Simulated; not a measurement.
# TaNH2OCl2 at 11 levels of theory: results, times and hardware

TaNH2OCl2 (SMILES [NH2][Ta](=[O])([Cl])[Cl]) has 7 atoms, and is taken here as neutral and with spin multiplicity 1. A run at the CCSD(T)/def2-TZVPP level (230 basis functions) needed 4.3 min, on 4 threads of an Arm Neoverse V1.

Neighbour distances: Ta–Cl 2.31 Å, Ta–O 1.71 Å, Ta–N 1.95 Å, N–H 1.01 Å. Single points, computed with an electronic-structure code. Settings: core potential. Hardware for each run: 4 threads of an Arm Neoverse V1.

| Method | Basis | Energy (hartree) | Correlation energy (hartree) | HOMO–LUMO gap (eV) | Dipole (D) | Wall time | Notes |
| --- | --- | --- | --- | --- | --- | --- | --- |
| LDA | def2-TZVPP (230 functions) | −1104.90250 | – | 4.64 | – | 1.8 s |  |
| BLYP-D4 | def2-TZVPP (230 functions) | −1108.93364 | – | 4.67 | – | 2.9 s |  |
| B97M-V | def2-TZVPP (230 functions) | −1108.69358 | – | 5.26 | – | 13 s |  |
| r²SCAN-D4 | def2-TZVPP (230 functions) | −1108.87045 | – | 5.17 | 3.59 | 7.5 s | also forces |
| HSE06-D4 | def2-TZVPP (230 functions) | −1108.48051 | – | 6.10 | – | 4.5 s |  |
| LC-ωPBE | def2-TZVPP (230 functions) | −1108.63399 | – | 11.91 | – | 3.7 s |  |
| PBE0-D4 | def2-TZVPP (230 functions) | −1108.50284 | – | 6.88 | – | 4.3 s |  |
| PBE-QIDH | def2-TZVPP (230 functions) | −1108.22653 | – | – | – | 7.5 s | 12 frozen orbitals |
| MP2 | def2-QZVPP (395 functions) | −1107.61183 | −1.37205 | – | – | 18 s | 12 frozen orbitals |
| RPA@PBE | def2-TZVPP (230 functions) | −1107.99970 | −1.87349 | – | – | 7.5 s | 12 frozen orbitals |
| CCSD(T) | def2-TZVPP (230 functions) | −1107.51744 | −1.30994 | – | – | 4.3 min | 12 frozen orbitals |

At the same numerical settings on the same kind of machine, PBE-QIDH/def2-TZVPP took about 4.3 times as long as LDA/def2-TZVPP, RPA@PBE/def2-TZVPP about 4.3 times and CCSD(T)/def2-TZVPP about 150 times. No ratio to LDA/def2-TZVPP is drawn for r²SCAN-D4/def2-TZVPP or MP2/def2-QZVPP, since the runs differ in settings.

The CCSD(T)/def2-TZVPP run was launched with `dft run in.yaml --threads 4 --pin off --events-out ev --progress --plain --max-ram 10444MiB`.

Each time is the wall time of a single run on a host shared with other jobs, which makes it rough. The times of the program are those of a development build of December 2026. Unless noted, its times include a search for a lower state from other starts. The results hold for the settings shown, and need not be converged.
